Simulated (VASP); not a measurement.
# YbPt2C2 at 2 levels of theory: results, times and hardware

The system is a crystal of composition YbPt2C2. A run at the r²SCAN level (5 atoms, 6×6×6 k mesh) took 11 min in VASP, with 1 MPI rank on an Intel Xeon Platinum 8375C (Ice Lake).

Cell: 5 atoms, space group I4/mmm, edges of 3.805, 3.805 and 5.251 Å, angles of 68.8°, 68.8° and 90°, 13.06 Å³ per atom. Single point with forces and stress, computed with VASP 6.6.1. Settings: plane waves to 800 eV with PAW (C, Pt, Yb); a 6×6×6 k mesh; no spin polarisation. r²SCAN took 11 min with 1 MPI rank on an Intel Xeon Platinum 8375C (Ice Lake). Result: no gap, pressure 0.6 GPa, largest force 0.143 eV/Å.

The time of r²SCAN includes a first step with PBE, which took 3.7 min.

Another cell: 5 atoms, space group I4/mmm, edges of 3.811, 3.811 and 5.314 Å, angles of 69°, 69° and 90°, 13.30 Å³ per atom. Single point with forces, stress, populations and fields on a grid, computed with VASP 6.6.1. Settings: plane waves to 600 eV with PAW (C, Pt, Yb); a 5×5×5 k mesh; noncollinear spin. PBE+SOC took 1.9 h with 1 MPI rank on an Intel Xeon Platinum 8488C (Sapphire Rapids). Result: pressure 10.5 GPa, largest force 1.108 eV/Å.

The forces show that the atoms are well away from equilibrium.

Each step of the r²SCAN run was launched with `mpirun -np 1 vasp_std > vasp.out`.

Times are wall-clock times, each measured once on a host shared with other jobs, which makes it rough. Results belong to these settings; their convergence is not shown here.
